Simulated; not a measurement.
# What PBE and PBE0 cost for Ba5Se5

Ba5Se5 has 10 atoms, and is taken here with a charge of +1 and with spin multiplicity 2. A run at the PBE0-D4/def2-SVP level (310 basis functions) needed 54 s, on 6 threads of an Intel Xeon at 2.7 GHz, building on an earlier run. Every run below took under a minute.

Neighbour distances: Ba–Ba 4.27 to 5.19 Å, Ba–Se 2.95 to 3.88 Å. Single points, computed with an electronic-structure code. Settings: def2-SVP (310 functions); unrestricted; no search from other starts; core potential; started from an earlier run. Hardware for each run: 6 threads of an Intel Xeon at 2.7 GHz.
- BLYP-D4: 26 s; energy −12134.25646 hartree
- PBE-D4 (also forces): 26 s; energy −12132.49013 hartree
- r²SCAN-D4: 39 s; energy −12134.23738 hartree
- PBE0-D4: 54 s; energy −12132.77834 hartree

No ratio to PBE-D4 is drawn for r²SCAN-D4 or PBE0-D4, since the runs differ in settings.

The PBE0-D4 run was launched with `dft run in.yaml --threads 6 --pin off --events-out ev --progress --plain --max-ram 7833MiB`.

Times are wall-clock times, each measured once on a shared host, where other jobs can slow it. The times of the program are those of a development build of December 2026. The results hold for the settings shown, and need not be converged.
